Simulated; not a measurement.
# What PBE and r²SCAN cost for MgRh3

The system is a crystal of composition MgRh3. A relaxation of cell and atoms at the r²SCAN level (4 atoms, 20×20×20 k mesh) needed 25 min, on 1 thread of an Arm Neoverse V2.

Starting cell: 4 atoms, space group Imm2, edges of 5.141 Å, angles of 148.9°, 64.2° and 125.4°, 14.15 Å³ per atom. Relaxations of cell and atoms, run with an electronic-structure code. Settings: no spin polarisation.
- PBE (plane waves to 420 eV with PAW; 8×8×8 mesh): 8.1 s on 4 threads of an Intel Xeon 6975P-C (Granite Rapids); relaxed volume 14.51 Å³/atom, no gap
- r²SCAN (plane waves to 500 eV with PAW; 20×20×20 mesh): 25 min on 1 thread of an Arm Neoverse V2; relaxed volume 14.12 Å³/atom, no gap

No ratio is drawn from the two times, since the runs differ in hardware and settings.

The r²SCAN run was launched with `dft run input.yaml --threads 1 --pin off --max-ram 3072MiB --backend cpu --events-out ev --progress --plain --runs-dir out`.

Each time is the wall time of a single run on a host shared with other jobs, which makes it rough. The program was a development build of December 2026, and later builds may differ in speed. The results hold for the settings shown, and need not be converged.
